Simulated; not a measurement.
# CH4F2SiSn at 2 levels of theory: results, times and hardware

CH4F2SiSn (SMILES C[SiH](F)[Sn][F]) has 9 atoms, and is taken here as neutral and with spin multiplicity 1. A run at the r²SCAN-D4/def2-SVP level (106 basis functions) needed 1.2 s, on 2 threads of an Intel Xeon 6975P-C (Granite Rapids). Every run below took under ten seconds.

Neighbour distances include: Sn–Si 2.67 Å, Sn–F 2.05 Å, Si–F 1.65 Å, Si–C 1.92 Å. Single points, run with an electronic-structure code. Each run used 2 threads of an Intel Xeon 6975P-C (Granite Rapids).

| Method | Basis | Energy (hartree) | HOMO–LUMO gap (eV) | Wall time | Notes |
| --- | --- | --- | --- | --- | --- |
| r²SCAN-D4 | def2-SVP (106 functions) | −743.73603 | 1.83 | 1.2 s | no search from other starts; core potential |
| HF | STO-3G (55 functions) | −6484.71084 | – | 0.38 s |  |

No ratio is drawn from the two times, since the runs differ in settings.

The r²SCAN-D4/def2-SVP run was launched with `dft run input.yaml --threads 2 --pin off --max-ram 4350MiB --events-out events.jsonl --progress --plain --runs-dir runs`.

Times are wall-clock times, each measured once on a shared host, where other jobs can slow it. The times of the program are those of a development build of December 2026. Unless noted, its times include a search for a lower state from other starts. Results belong to these settings; their convergence is not shown here.
